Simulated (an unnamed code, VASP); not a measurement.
# PNO: results and run times by method

The system is a crystal of composition PNO. A relaxation of cell and atoms at the r²SCAN+rVV10 level (6 atoms, 8×8×4 k mesh) needed 79 s in the unnamed code, on 2 threads of an Arm Neoverse V1.

Starting cell: 6 atoms, space group P4/nmm, edges of 3.376, 3.376 and 6.155 Å, angles of 90°, 11.69 Å³ per atom. Relaxation of cell and atoms, computed with the unnamed code. Settings: plane waves to 500 eV with PAW; an 8×8×4 k mesh; no spin polarisation. r²SCAN+rVV10 took 79 s on 2 threads of an Arm Neoverse V1. Result: relaxed volume 10.94 Å³/atom, no gap.

The cell is the same as at the start above. Single point with forces and stress, computed with VASP 6.6.1. Settings: plane waves to 600 eV with PAW (N, O, P); a 6×6×4 k mesh; no spin polarisation; PBEsol. Result: no gap, pressure −0.2 GPa, largest force 0.099 eV/Å.

The r²SCAN+rVV10 run was launched with `dft run input.yaml --threads 2 --pin off --max-ram 2211MiB --backend cpu --events-out ev --progress --plain --runs-dir out`.

Times are wall-clock times, each measured once on a host shared with other jobs, which makes it rough. The unnamed code was a development build of December 2026, and later builds may differ in speed. The results hold for the settings shown, and need not be converged.
